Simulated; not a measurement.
# What PBEsol and HSE06 cost for Ta23SnO59

The system is a supercell of composition Ta23SnO59. A run at the HSE06 level (83 atoms, 1×1×1 k mesh) needed 29 s, on one NVIDIA H100 GPU and 4 threads of an AMD EPYC 7R13 (Zen 3). Every run below took under a minute.

Cell: 83 atoms, edges of 13.272, 13.272 and 10.709 Å, angles of 90°, 90° and 50.9°, 17.63 Å³ per atom. Single points with forces, run with an electronic-structure code. Settings: spin-polarised; total moment held. Each run used one NVIDIA H100 GPU and 4 threads of an AMD EPYC 7R13 (Zen 3).
- PBEsol (plane waves to 420 eV with PAW (an earlier set); 1×1×1 shifted mesh): 6.9 s; gap 0.75 eV, largest force 0.074 eV/Å, net moment 1.00 μB
- r²SCAN (plane waves to 500 eV with PAW (an earlier set); 1×1×1 mesh): 8.0 s; gap 1.36 eV, largest force 0.161 eV/Å, net moment 1.00 μB
- HSE06 (plane waves to 420 eV with PAW (an earlier set); 1×1×1 mesh): 29 s; gap 1.97 eV, largest force 0.371 eV/Å, net moment 1.00 μB

No ratio to PBEsol is drawn for r²SCAN or HSE06, since the runs differ in settings.

Times are wall-clock times, each measured once on a shared host, where other jobs can slow it. Other jobs may have used the GPU too. The program was a development build of December 2026, and later builds may differ in speed. With spin, its times can include a search for a lower state. Gaps lie between the cell's highest filled and lowest empty level on the k mesh. The results hold for the settings shown, and need not be converged.
